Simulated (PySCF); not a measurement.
# CeNH3: results and run times by method

CeNH3 has 5 atoms, and is taken here with a charge of +2 and with spin multiplicity 1. A run at the r²SCAN level (60 basis functions) needed 3.8 s in PySCF, on 2 threads of an Arm Neoverse N1, building on an earlier run. Every run below took under ten seconds.

Neighbour distances: Ce–N 2.67 Å, N–H 1.03 Å. Single points with forces, run with PySCF 2.14.0. Settings: Ce lcecp-0-SVP with ECP48, N def2-SVP, H def2-SVP (60 functions); density fitting; 2 f electrons in the core, outside the multiplicity; started from an earlier run. Hardware for each run: 2 threads of an Arm Neoverse N1.
- M06-L: 4.0 s; energy −82.64486 hartree, HOMO–LUMO gap 6.88 eV
- r²SCAN: 3.8 s; energy −82.62191 hartree, HOMO–LUMO gap 7.11 eV

No cost ratio is given, because of a start from an earlier run.

The r²SCAN run was launched with `OMP_NUM_THREADS=2 python run.py`.

Times are wall-clock times, each measured once on a shared host, where other jobs can slow it. Results belong to these settings; their convergence is not shown here.
